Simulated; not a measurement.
# How long does r²SCAN take for C2H7GeNa?

C2H7GeNa has 11 atoms, and is taken here as neutral and with spin multiplicity 1. A run at the r²SCAN-D4/def2-SVP level (110 basis functions) took 2.7 s, on 2 threads of an Arm Neoverse V1. Every run below took under ten seconds.

Neighbour distances include: Na–Ge 2.83 Å, Ge–C 1.83 Å, Na–C 2.70 Å, Na–H 1.64 Å. No bond of normal length joins CH4 and CH3GeNa, which come within 3.19 Å. Single points, run with an electronic-structure code. Hardware for each run: 2 threads of an Arm Neoverse V1.

| Method | Basis | Energy (hartree) | Wall time | Notes |
| --- | --- | --- | --- | --- |
| r²SCAN-D4 | def2-SVP (110 functions) | −2319.16498 | 2.7 s | no search from other starts |
| HF | STO-3G (44 functions) | −2290.30735 | 0.22 s |  |

No cost ratio is given, since the runs differ in settings.

The r²SCAN-D4/def2-SVP run was launched with `dft run input.yaml --threads 2 --pin off --max-ram 4350MiB --events-out events.jsonl --progress --plain --runs-dir runs`.

Each time is the wall time of a single run on a host shared with other jobs, which makes it rough. The program was a development build of December 2026, and later builds may differ in speed. Unless noted, its times include a search for a lower state from other starts. The results hold for the settings shown, and need not be converged.
